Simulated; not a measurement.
# Timings for W2MoTe2S4: LDA, r²SCAN and more

The system is a crystal of composition W2MoTe2S4. A run at the r²SCAN level (9 atoms, 6×6×1 k mesh) took 74 s, on 2 threads of an Arm Neoverse V1. Every run below took under five minutes.

Cell: 9 atoms, space group P-6m2, edges of 3.296, 3.296 and 30.587 Å, angles of 90°, 90° and 120°, 31.97 Å³ per atom. Single points with forces and stress, run with an electronic-structure code.

| Method | Basis | k mesh | Gap (eV) | Pressure (GPa) | Largest force (eV/Å) | Wall time | Hardware | Notes |
| --- | --- | --- | --- | --- | --- | --- | --- | --- |
| LDA | all-electron LAPW | 9×9×1 | 0.15 | – | 0.705 | 29 s | 8 threads, AMD EPYC 9R45 (Zen 5) | no spin polarisation; also bands on a path |
| PBEsol | all-electron LAPW | 9×9×1 | 0.15 | – | 0.440 | 28 s | 8 threads, AMD EPYC 9R45 (Zen 5) | no spin polarisation; also bands on a path |
| r²SCAN | PAW, 500 eV | 6×6×1 | 0.17 | −1.1 | 0.314 | 74 s | 2 threads, Arm Neoverse V1 | spin-polarised; also populations |

No ratio to LDA is drawn for r²SCAN, since the runs differ in hardware and settings.

The starting cell is the same as above. Relaxation of cell and atoms, run with an electronic-structure code. Further output: fields on a grid. Settings: plane waves to 500 eV with PAW; a 12×12×1 k mesh; no spin polarisation. r²SCAN took 4.1 min on 2 threads of an Arm Neoverse V1. Result: relaxed volume 31.81 Å³/atom, gap 0.01 eV.

The r²SCAN (single point) run was launched with `dft run input.yaml --threads 2 --pin off --max-ram 5120MiB --backend cpu --events-out ev --progress --plain --runs-dir out`.

Each time is the wall time of a single run on a shared host, where other jobs can slow it. The program was a development build of December 2026, and later builds may differ in speed. Gaps are read on the k mesh, which can miss the band edges. Some runs may not have reached the lowest state. Results belong to these settings; their convergence is not shown here.
